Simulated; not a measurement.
# CH4FInS: results and run times by method

CH4FInS has 8 atoms, and is taken here as neutral and with spin multiplicity 1. A run at the CCSD(T)/def2-TZVPP level (210 basis functions) finished in 86 s, on 4 threads of an Arm Neoverse V2. Every run below took under five minutes.

Neighbour distances: In–S 2.22 Å, In–C 2.10 Å, F–H 0.97 Å, C–H 1.09 Å. No bond of normal length joins CH3InS and HF, which come within 2.13 Å. Single points, run with an electronic-structure code. Settings: core potential. Hardware for each run: 4 threads of an Arm Neoverse V2.

| Method | Basis | Energy (hartree) | Correlation energy (hartree) | HOMO–LUMO gap (eV) | Wall time | Notes |
| --- | --- | --- | --- | --- | --- | --- |
| BLYP-D4 | def2-TZVPP (210 functions) | −728.73744 | – | – | 1.6 s |  |
| PBE-D4 | def2-TZVPP (210 functions) | −728.48801 | – | – | 1.5 s |  |
| B97M-V | def2-TZVPP (210 functions) | −728.66212 | – | – | 6.0 s |  |
| r²SCAN-D4 | def2-TZVPP (210 functions) | −728.77982 | – | – | 3.2 s |  |
| B3LYP-D4 | def2-TZVPP (210 functions) | −728.89829 | – | – | 1.9 s |  |
| PBE0-D4 | def2-TZVPP (210 functions) | −728.52024 | – | 5.40 | 2.3 s |  |
| ωB97M-V | def2-TZVPP (210 functions) | −728.67069 | – | – | 6.5 s |  |
| B2PLYP | def2-TZVPP (210 functions) | −728.36751 | – | – | 4.2 s | 11 frozen orbitals |
| MP2 | def2-QZVPP (386 functions) | −727.64850 | −1.15185 | – | 11 s | 11 frozen orbitals |
| RPA@PBE | def2-TZVPP (210 functions) | −727.81282 | −1.39286 | – | 4.8 s | 11 frozen orbitals |
| CCSD(T) | def2-TZVPP (210 functions) | −727.44098 | −0.96314 | – | 86 s | 11 frozen orbitals |

At the same numerical settings on the same kind of machine, B2PLYP/def2-TZVPP took about 2.8 times as long as PBE-D4/def2-TZVPP, RPA@PBE/def2-TZVPP about 3.2 times and CCSD(T)/def2-TZVPP about 57 times. No ratio to PBE-D4/def2-TZVPP is drawn for MP2/def2-QZVPP, since the runs differ in settings.

The CCSD(T)/def2-TZVPP run was launched with `dft run in.yaml --threads 4 --pin off --events-out ev --progress --plain --max-ram 9574MiB`.

Each time is the wall time of a single run on a shared host, where other jobs can slow it. The times of the program are those of a development build of December 2026. Unless noted, its times include a search for a lower state from other starts. The results hold for the settings shown, and need not be converged.
